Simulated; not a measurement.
# What LDA and CCSD(T) cost for C6H19N3Sn

C6H19N3Sn (SMILES C[N](C)[SnH]([N](C)C)[N](C)C) has 29 atoms, and is taken here as neutral and with spin multiplicity 1. A run at the CCSD(T)/def2-TZVPP level (595 basis functions) needed 78 s, on one NVIDIA H100 GPU and 11 threads of an AMD EPYC 7R13 (Zen 3). Every run below took under five minutes.

Neighbour distances: Sn–N 2.01 to 2.02 Å, C–N 1.44 Å, Sn–H 1.71 Å, C–H 1.09 to 1.10 Å. Single points, computed with an electronic-structure code. Settings: core potential. Hardware for each run: one NVIDIA H100 GPU and 11 threads of an AMD EPYC 7R13 (Zen 3).

| Method | Basis | Energy (hartree) | Correlation energy (hartree) | HOMO–LUMO gap (eV) | Dipole (D) | Wall time | Notes |
| --- | --- | --- | --- | --- | --- | --- | --- |
| LDA | def2-TZVPP (595 functions) | −614.79290 | – | 3.70 | – | 2.2 s |  |
| BLYP-D4 | def2-TZVPP (595 functions) | −618.54034 | – | 3.78 | – | 2.2 s |  |
| B97M-V | def2-TZVPP (595 functions) | −618.73098 | – | 4.40 | – | 2.9 s |  |
| r²SCAN-D4 | def2-TZVPP (595 functions) | −618.59121 | – | 4.32 | 0.40 | 2.8 s | also forces |
| CAM-B3LYP-D4 | def2-TZVPP (595 functions) | −618.54199 | – | 8.29 | – | 2.5 s |  |
| HSE06-D4 | def2-TZVPP (595 functions) | −618.26064 | – | 5.35 | – | 2.6 s |  |
| PBE0-D4 | def2-TZVPP (595 functions) | −618.28783 | – | 6.12 | – | 2.0 s |  |
| B2PLYP | def2-TZVPP (595 functions) | −618.17406 | – | – | – | 3.6 s | 13 frozen orbitals |
| MP2 | def2-QZVPP (1165 functions) | −617.45373 | −2.36203 | – | – | 6.5 s | 13 frozen orbitals |
| RPA@PBE | def2-TZVPP (595 functions) | −618.23824 | −3.28865 | – | – | 4.9 s | 13 frozen orbitals |
| CCSD(T) | def2-TZVPP (595 functions) | −617.27024 | −2.20064 | – | – | 78 s | 13 frozen orbitals |

No ratio to LDA/def2-TZVPP is drawn for the higher levels, because of different settings or a GPU on a shared host.

The CCSD(T)/def2-TZVPP run was launched with `dft run in.yaml --threads 11 --pin off --events-out ev --progress --plain --max-ram 120832MiB --backend cuda --devices 0, --max-vram 75GiB`.

Times are wall-clock times, each measured once on a shared host, where other jobs can slow it. The program was a development build of December 2026, and later builds may differ in speed. Unless noted, its times include a search for a lower state from other starts. The results hold for the settings shown, and need not be converged.
